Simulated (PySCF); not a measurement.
The cost of calculations on C14H18N3O

C14H18N3O (SMILES Nc1cc[nH+]c(N(CCO)Cc2ccccc2)c1) has 36 atoms, and is taken here with a charge of +1 and with spin multiplicity 1. An NMR calculation at the B3LYP/pcSseg-1 level (396 basis functions) needed 6.6 min in PySCF, on 1 thread of an AMD EPYC 9R14 (Zen 4).

Neighbour distances include: C–O 1.42 Å, C–N 1.34 to 1.46 Å, C–C 1.35 to 1.53 Å, O–H 0.96 Å. NMR calculations, computed with PySCF 2.14.0 (with in-house routines). Settings: pcSseg-1 (396 functions); density fitting. Each run used 1 thread of an AMD EPYC 9R14 (Zen 4).

Method  Mean C shielding (ppm)  Mean H shielding (ppm)  HOMO–LUMO gap (eV)  Wall time  Notes
PBE     65.4                    25.77                   3.67                11 min
B3LYP   62.0                    25.97                   5.16                6.6 min
PBE0    67.9                    25.78                   5.57                7.9 min    also fields on a grid

No ratio to PBE is drawn for B3LYP or PBE0, because of different settings or possibly different loads on the hosts. A busy host probably lengthened the runs of PBE, B3LYP and PBE0.

Each time is the wall time of a single run on a shared host, where other jobs can slow it. The results hold for the settings shown, and need not be converged.
